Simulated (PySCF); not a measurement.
# Timings for C4HBrO: mPW1PW91 and PBE0

C4HBrO (SMILES C#CC(Br)=C=O) has 7 atoms, and is taken here as neutral and with spin multiplicity 1. A TDDFT calculation at the PBE0/def2-SVPD level (152 basis functions) finished in 15 s in PySCF, on 1 thread of an Arm Neoverse V2. Every run below took under a minute.

Neighbour distances: C–Br 1.95 Å, C–O 1.16 Å, C–C 1.20 to 1.40 Å, C–H 1.05 Å. TDDFT calculations with polarisability, run with PySCF 2.14.0 (with in-house routines). Settings: def2-SVPD (152 functions); density fitting. Each run used 1 thread of an Arm Neoverse V2.
- PBE0 (6 singlets and 2 triplets): 15 s; lowest singlet excitation 2.36 eV, HOMO–LUMO gap 4.03 eV
- mPW1PW91 (1 singlet and 5 triplets; continuum solvent, benzene): 13 s; lowest singlet excitation 2.37 eV, HOMO–LUMO gap 4.05 eV

No ratio is drawn from the two times, since the runs differ in settings.

Times are wall-clock times, each measured once on a host shared with other jobs, which makes it rough. Results belong to these settings; their convergence is not shown here.
